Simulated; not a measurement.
# CuSbPH2 at 3 levels of theory: results, times and hardware

CuSbPH2 has 5 atoms, and is taken here with a charge of −1 and with spin multiplicity 1. A run at the CCSD(T)/def2-SVPD level (106 basis functions) needed 18 s, on 2 threads of an Arm Neoverse V1. Every run below took under a minute.

Neighbour distances include: Cu–Sb 2.54 Å, Sb–P 2.39 Å, Cu–P 2.42 Å, Cu–H 1.54 to 1.69 Å. Single points, run with an electronic-structure code. Settings: core potential. Each one ran with 2 threads of an Arm Neoverse V1.
- PBE0 (def2-TZVPD, 165 functions; also forces): 7.2 s; energy −2223.03368 hartree, HOMO–LUMO gap 2.21 eV
- MP2 (def2-TZVPPD, 205 functions; 14 frozen orbitals): 9.9 s; energy −2221.54233 hartree, correlation energy −1.44508 hartree
- CCSD(T) (def2-SVPD, 106 functions; 14 frozen orbitals): 18 s; energy −2220.47674 hartree, correlation energy −0.72909 hartree

No ratio to PBE0/def2-TZVPD is drawn for MP2/def2-TZVPPD or CCSD(T)/def2-SVPD, since the runs differ in settings.

The CCSD(T)/def2-SVPD run was launched with `dft run input.yaml --threads 2 --pin off --max-ram 4350MiB --events-out events.jsonl --progress --plain --runs-dir runs`.

Times are wall-clock times, each measured once on a host shared with other jobs, which makes it rough. The program was a development build of December 2026, and later builds may differ in speed. Unless noted, its times include a search for a lower state from other starts. The results hold for the settings shown, and need not be converged.
